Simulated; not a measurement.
# The cost of calculations on CH3BClF

CH3BClF (SMILES CB(F)Cl) has 7 atoms, and is taken here as neutral and with spin multiplicity 3, which need not be its ground state. A run at the PBE0/def2-TZVPD level (187 basis functions) needed 13 s, on 2 threads of an Arm Neoverse V2. Every run below took under a minute.

Neighbour distances: B–Cl 1.78 Å, B–F 1.32 Å, B–C 1.55 Å, C–H 1.09 Å. Single point, run with an electronic-structure code. Settings: def2-TZVPD (187 functions); unrestricted. PBE0 took 13 s on 2 threads of an Arm Neoverse V2. Result: energy −624.42650 hartree.

Another geometry was used too. Neighbour distances: B–Cl 1.71 Å, B–F 1.32 Å, B–C 1.58 Å, C–H 1.09 Å. Single point, computed with an electronic-structure code. Settings: def2-SVP (75 functions); unrestricted; no search from other starts. r²SCAN-D4 took 2.0 s on 2 threads of an Arm Neoverse V2. Result: energy −624.29341 hartree.

The PBE0/def2-TZVPD run was launched with `dft run input.yaml --threads 2 --pin off --max-ram 4350MiB --events-out events.jsonl --progress --plain --runs-dir runs`.

Times are wall-clock times, each measured once on a host shared with other jobs, which makes it rough. The program was a development build of December 2026, and later builds may differ in speed. Unless noted, its times include a search for a lower state from other starts. Results belong to these settings; their convergence is not shown here.
